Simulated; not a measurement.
# The cost of calculations on Na6B

Na6B has 7 atoms, and is taken here with a charge of +1 and with spin multiplicity 1. A run at the CCSD(T)/def2-SVP level (104 basis functions) finished in 21 s, on 4 threads of an Arm Neoverse V1, building on an earlier run.

Neighbour distances: Na–Na 3.66 to 3.67 Å, Na–B 2.68 Å. No bond of normal length joins Na3B, Na, Na and Na, which come within 3.18 Å. Single points, computed with an electronic-structure code. Settings: no search from other starts. Hardware for each run: 4 threads of an Arm Neoverse V1.

| Method | Basis | Energy (hartree) | Correlation energy (hartree) | HOMO–LUMO gap (eV) | Wall time | Notes |
| --- | --- | --- | --- | --- | --- | --- |
| PBE-D4 | def2-TZVP (223 functions) | −997.69327 | – | 0.53 | 4.5 s | started from an earlier run; also forces |
| r²SCAN-D4 | def2-TZVP (223 functions) | −998.19513 | – | 0.60 | 9.0 s | started from an earlier run |
| HF | STO-3G (59 functions) | −982.44870 | – | 5.46 | 0.25 s |  |
| CAM-B3LYP-D4 | def2-TZVP (223 functions) | −998.30421 | – | 2.72 | 7.5 s | started from an earlier run |
| PBE0-D4 | def2-TZVP (223 functions) | −997.76694 | – | 1.40 | 7.5 s | started from an earlier run |
| ωB97X-V | def2-TZVP (223 functions) | −998.13651 | – | 3.96 | 20 s | started from an earlier run |
| MP2 | def2-TZVP (223 functions) | −996.76293 | −1.20197 | – | 9.0 s | 7 frozen orbitals; started from an earlier run |
| CCSD(T) | def2-SVP (104 functions) | −995.40576 | −0.22033 | – | 21 s | 7 frozen orbitals; started from an earlier run |

No ratio to PBE-D4/def2-TZVP is drawn for the higher levels, since the runs differ in settings.

The CCSD(T)/def2-SVP run was launched with `dft run in.yaml --threads 4 --pin off --events-out ev --progress --plain --max-ram 4787MiB`.

Each time is the wall time of a single run on a host shared with other jobs, which makes it rough. The times of the program are those of a development build of December 2026. The results hold for the settings shown, and need not be converged.
